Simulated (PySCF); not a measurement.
# The cost of calculations on C3H9BO

C3H9BO has 14 atoms, and is taken here as neutral and with spin multiplicity 1. A run at the CCSD(T)/def2-SVP level (115 basis functions) took 1.9 min in PySCF, on 2 threads of an Arm Neoverse V1. Every run below took under five minutes.

Neighbour distances: C–O 1.41 Å, B–O 1.36 Å, B–C 1.57 to 1.58 Å, C–H 1.09 to 1.10 Å. Single points, run with PySCF 2.14.0. Settings: density fitting. Hardware for each run: 2 threads of an Arm Neoverse V1.

| Method | Basis | Energy (hartree) | Correlation energy (hartree) | HOMO–LUMO gap (eV) | Dipole (D) | Wall time | Notes |
| --- | --- | --- | --- | --- | --- | --- | --- |
| PBE-D4 | def2-TZVPP (281 functions) | −219.66117 | – | 6.27 | 1.31 | 36 s |  |
| SVWN5 | def2-TZVPP (281 functions) | −217.99017 | – | 6.15 | 1.36 | 29 s |  |
| r²SCAN-D4 | def2-TZVPP (281 functions) | −219.82303 | – | 6.96 | 1.31 | 83 s |  |
| B3LYP-D4 | def2-TZVPP (281 functions) | −219.98324 | – | 8.30 | 1.36 | 30 s |  |
| PBE0-D4 | def2-TZVPP (281 functions) | −219.69196 | – | 8.76 | 1.34 | 28 s |  |
| ωB97M-V | def2-TZVPP (281 functions) | −219.84101 | – | 12.49 | 1.36 | 2.4 min |  |
| B2PLYP | def2-TZVPP (281 functions) | −219.76018 | – | – | – | 29 s | 5 frozen orbitals |
| MP2 | def2-TZVPP (281 functions) | −219.40514 | −0.86856 | – | – | 6.0 s | 5 frozen orbitals |
| CCSD(T) | def2-SVP (115 functions) | −219.07250 | −0.78308 | – | – | 1.9 min | 5 frozen orbitals |

On like hardware and at like settings, ωB97M-V/def2-TZVPP took about 3.9 times as long as PBE-D4/def2-TZVPP, B2PLYP/def2-TZVPP about 0.80 times and MP2/def2-TZVPP about 0.17 times. A ratio under one can come from fewer iterations or a quieter host. No ratio to PBE-D4/def2-TZVPP is drawn for CCSD(T)/def2-SVP, since the runs differ in settings.

The CCSD(T)/def2-SVP run was launched with `python input.py`.

Times are wall-clock times, each measured once on a host shared with other jobs, which makes it rough. The results hold for the settings shown, and need not be converged.
